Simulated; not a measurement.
# C7H4O2 at 3 levels of theory: results, times and hardware

C7H4O2 (SMILES C#CC1=CC(=O)OC1=C) has 13 atoms, and is taken here as neutral and with spin multiplicity 1. A run at the CCSD(T)/def2-SVP level (146 basis functions) finished in 49 s, on 4 threads of an Arm Neoverse V1. Every run below took under a minute.

Neighbour distances: C–O 1.20 to 1.39 Å, C–C 1.21 to 1.48 Å, C–H 1.07 to 1.09 Å. Single points, computed with an electronic-structure code. Hardware for each run: 4 threads of an Arm Neoverse V1.

| Method | Basis | Energy (hartree) | Correlation energy (hartree) | Wall time | Notes |
| --- | --- | --- | --- | --- | --- |
| MP2 | def2-TZVPP (335 functions) | −418.72651 | −1.52181 | 12 s | 9 frozen orbitals |
| CCSD(T) | def2-SVP (146 functions) | −418.05530 | −1.33259 | 49 s | 9 frozen orbitals |

No cost ratio is given, since the runs differ in settings.

Another geometry was used too. Neighbour distances: C–O 1.20 to 1.37 Å, C–C 1.20 to 1.47 Å, C–H 1.05 to 1.07 Å. Single point, run with an electronic-structure code. Settings: def2-SVP (146 functions); no search from other starts. r²SCAN-D4 took 2.2 s on 4 threads of an Arm Neoverse V1. Result: energy −418.96910 hartree.

The CCSD(T)/def2-SVP run was launched with `dft run input.yaml --threads 4 --pin off --max-ram 7830MiB --events-out events.jsonl --progress --plain --runs-dir runs`.

Each time is the wall time of a single run on a shared host, where other jobs can slow it. The program was a development build of December 2026, and later builds may differ in speed. Unless noted, its times include a search for a lower state from other starts. The results hold for the settings shown, and need not be converged.
